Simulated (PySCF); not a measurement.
# Timings for C4H7NO2: PBE0 and B3LYP

C4H7NO2 has 14 atoms, and is taken here as neutral and with spin multiplicity 1. A TDDFT calculation at the B3LYP/def2-SVPD level (202 basis functions) finished in 18 s in PySCF, on 1 thread of an Intel Xeon 6975P-C (Granite Rapids). Every run below took under a minute.

Neighbour distances include: C–O 1.22 to 1.31 Å, C–N 1.36 to 1.44 Å, C–C 1.61 to 1.67 Å, N–H 1.08 Å. No bond of normal length joins C4H5NO2, H and H, which come within 1.40 Å. TDDFT calculation with polarisability, run with PySCF 2.14.0 (with in-house routines). Settings: def2-SVPD (202 functions); density fitting. B3LYP (5 singlets and 2 triplets) took 18 s on 1 thread of an Intel Xeon 6975P-C (Granite Rapids). Result: lowest singlet excitation 3.36 eV, HOMO–LUMO gap 4.48 eV.

The geometry is the same as above. NMR calculation with field gradients, computed with PySCF 2.14.0 (with in-house routines). Settings: pcSseg-1 (154 functions); density fitting. PBE0 took 12 s on 1 thread of an Intel Xeon 6975P-C (Granite Rapids). Result: mean C shielding 43.4 ppm, mean H shielding 22.99 ppm, HOMO–LUMO gap 5.03 eV.

Each time is the wall time of a single run on a host shared with other jobs, which makes it rough. The results hold for the settings shown, and need not be converged.
